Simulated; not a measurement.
# The cost of calculations on AlSiNH5Cl

AlSiNH5Cl has 9 atoms, and is taken here with a charge of −1 and with spin multiplicity 2. A run at the PBE0/def2-TZVPD level (214 basis functions) needed 24 s, on 1 thread of an Arm Neoverse V2.

Neighbour distances include: Al–Cl 2.11 Å, Si–N 1.74 Å, Al–N 1.78 Å, Si–H 1.49 to 1.50 Å. Single point, computed with an electronic-structure code. Settings: def2-TZVPD (214 functions); unrestricted; no search from other starts. PBE0 took 24 s on 1 thread of an Arm Neoverse V2. Result: energy −1049.58411 hartree.

Another geometry was used too. Neighbour distances include: Al–Cl 1.92 Å, Si–N 1.68 Å, Al–N 1.98 Å, Si–H 1.35 to 1.62 Å. The geometry need not be a minimum. Single point, run with an electronic-structure code. Settings: aug-cc-pVDZ (149 functions); unrestricted; density fitting. ωB97X-V took 64 s on 2 threads of an Arm Neoverse V1. Result: energy −1049.73196 hartree.

The PBE0/def2-TZVPD run was launched with `dft run input.yaml --threads 1 --pin off --max-ram 2610MiB --events-out events.jsonl --progress --plain --runs-dir runs`.

Times are wall-clock times, each measured once on a host shared with other jobs, which makes it rough. The times of the program are those of a development build of December 2026. Unless noted, its times include a search for a lower state from other starts. Results belong to these settings; their convergence is not shown here.
